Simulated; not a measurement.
# Sn3Si3 at 7 levels of theory: results, times and hardware

Sn3Si3 has 6 atoms, and is taken here as neutral and with spin multiplicity 5, which need not be its ground state. A run at the CCSD(T)/def2-SVP level (132 basis functions) finished in 83 s, on 4 threads of an Intel Xeon Platinum 8259CL (Cascade Lake), building on an earlier run. Every run below took under five minutes.

Neighbour distances: Sn–Sn 2.89 Å, Sn–Si 2.65 to 3.11 Å, Si–Si 2.39 Å. Single points, computed with an electronic-structure code. Settings: unrestricted; no search from other starts. Each one ran with 4 threads of an Intel Xeon Platinum 8259CL (Cascade Lake).

| Method | Basis | Energy (hartree) | Correlation energy (hartree) | Wall time | Notes |
| --- | --- | --- | --- | --- | --- |
| PBE-D4 | def2-TZVP (261 functions) | −1511.03629 | – | 8.0 s | core potential; started from an earlier run |
| r²SCAN-D4 | def2-TZVP (261 functions) | −1511.60556 | – | 20 s | core potential; started from an earlier run |
| HF | STO-3G (108 functions) | −18746.57098 | – | 7.5 s |  |
| PBE0-D4 | def2-TZVP (261 functions) | −1511.11409 | – | 28 s | core potential; started from an earlier run |
| B2PLYP | def2-TZVP (261 functions) | −1510.44576 | – | 38 s | 27 frozen orbitals; core potential; started from an earlier run |
| MP2 | def2-TZVP (261 functions) | −1508.13002 | −1.29257 | 24 s | 27 frozen orbitals; core potential; started from an earlier run |
| CCSD(T) | def2-SVP (132 functions) | −1507.15366 | −0.63521 | 83 s | 27 frozen orbitals; core potential; started from an earlier run |

No ratio to PBE-D4/def2-TZVP is drawn for the higher levels, because of different settings or a start from an earlier run. ⟨S²⟩ of the unrestricted determinant reaches 6.18, against 6.00 for a pure spin state.

The CCSD(T)/def2-SVP run was launched with `dft run in.yaml --threads 4 --pin off --events-out ev --progress --plain --max-ram 4787MiB`.

Times are wall-clock times, each measured once on a host shared with other jobs, which makes it rough. The program was a development build of December 2026, and later builds may differ in speed. Results belong to these settings; their convergence is not shown here.
